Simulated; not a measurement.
# Zr30B2O64: results and run times by method

The system is a supercell of composition Zr30B2O64. A run at the HSE06 level (96 atoms, 1×1×1 shifted k mesh) needed 35 s, on one NVIDIA GB200 GPU and 8 threads of an Arm Neoverse V2. Every run below took under a minute.

Cell: 96 atoms, edges of 10.256, 10.423 and 10.590 Å, angles of 90°, 99.6° and 90°, 11.63 Å³ per atom. Single point with forces, populations and analysis of states, computed with an electronic-structure code. Settings: plane waves to 420 eV with PAW; a 1×1×1 shifted k mesh; no spin polarisation; symmetry off. HSE06 took 35 s on one NVIDIA GB200 GPU and 8 threads of an Arm Neoverse V2. Result: gap 0.38 eV, largest force 0.621 eV/Å.

At one k point in this cell, the results of HSE06 may be off. The forces show that the atoms are well away from equilibrium.

Starting cell: 96 atoms, edges of 10.256, 10.423 and 10.590 Å, angles of 90°, 99.6° and 90°, 11.63 Å³ per atom. Its atoms' positions may differ from those above. Relaxation of the atoms, computed with an electronic-structure code. Further output: populations. Settings: plane waves to 420 eV with PAW; a 1×1×1 shifted k mesh; no spin polarisation; symmetry off. PBEsol took 14 s on one NVIDIA GB200 GPU and 8 threads of an Arm Neoverse V2. Result: gap 0.09 eV.

The HSE06 run was launched with `dft run in.yaml --threads 8 --pin off --max-ram 118750MiB --runs-dir r --events-out ev --progress --plain --backend cuda --devices 0, --max-vram 170GiB`.

Times are wall-clock times, each measured once on a host shared with other jobs, which makes it rough. Other jobs may have used the GPU too. The times of the program are those of a development build of December 2026. Gaps lie between the cell's highest filled and lowest empty level on the k mesh. Results belong to these settings; their convergence is not shown here.
